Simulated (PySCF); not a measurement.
# Timings for C3H3F3O: OPBE and PBE0

C3H3F3O (SMILES C=COC(F)(F)F) has 10 atoms, and is taken here as neutral and with spin multiplicity 1. An NMR calculation at the PBE0/pcSseg-1 level (134 basis functions) needed 11 s in PySCF, on 1 thread of an Intel Xeon Platinum 8488C (Sapphire Rapids).

Neighbour distances: C–F 1.33 to 1.34 Å, C–O 1.32 to 1.39 Å, C–C 1.32 Å, C–H 1.07 to 1.08 Å. NMR calculations with field gradients, run with PySCF 2.14.0 (with in-house routines). Settings: density fitting. Hardware for each run: 1 thread of an Intel Xeon Platinum 8488C (Sapphire Rapids).

| Method | Basis | Mean C shielding (ppm) | Mean H shielding (ppm) | HOMO–LUMO gap (eV) | Wall time | Notes |
| --- | --- | --- | --- | --- | --- | --- |
| OPBE | 6-311+G(2d,p) (207 functions) | 69.2 | 26.16 | 5.63 | 19 s | continuum solvent, dichloromethane |
| PBE0 | pcSseg-1 (134 functions) | 58.9 | 26.13 | 7.95 | 11 s |  |

No ratio is drawn from the two times, since the runs differ in settings.

Times are wall-clock times, each measured once on a shared host, where other jobs can slow it. The results hold for the settings shown, and need not be converged.
